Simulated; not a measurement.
W18HSe35 at 4 levels of theory: results, times and hardware

The system is a supercell of composition W18HSe35 with a charge of −1 per cell. A run at the HSE06 level (54 atoms, 1×1×1 shifted k mesh) finished in 2.3 min, on one NVIDIA H100 GPU and 2 threads of an AMD EPYC 7R13 (Zen 3), building on an earlier run.

Cell: 54 atoms, edges of 9.750, 9.750 and 12.826 Å, angles of 90°, 90° and 120°, 19.55 Å³ per atom. Single points with forces, run with an electronic-structure code. Settings: a 1×1×1 shifted k mesh; spin-polarised; total moment held. Each one ran with one NVIDIA H100 GPU and 2 threads of an AMD EPYC 7R13 (Zen 3).

Method  Basis                         Gap (eV)  Largest force (eV/Å)  Net moment (μB)  Wall time  Notes
LDA     PAW (an earlier set), 420 eV  0.05      0.524                 2.00             7.0 s
PBE     PAW (an earlier set), 550 eV  0.17      0.006                 2.00             5.0 s
r²SCAN  PAW (an earlier set), 500 eV  0.43      0.399                 2.00             13 s
HSE06   PAW (an earlier set), 420 eV  –         0.604                 –                2.3 min    started from an earlier run; also populations, field gradients and analysis of states

No ratio to PBE is drawn for r²SCAN or HSE06, since the runs differ in settings. At one k point in this cell, the results of HSE06 may be off.

Each time is the wall time of a single run on a host shared with other jobs, which makes it rough. Other jobs may have used the GPU too. The program was a development build of December 2026, and later builds may differ in speed. With spin, its times can include a search for a lower state. Gaps lie between the cell's highest filled and lowest empty level on the k mesh. The 1×1×1 mesh is coarse, and a denser one would cost more. The results hold for the settings shown, and need not be converged.
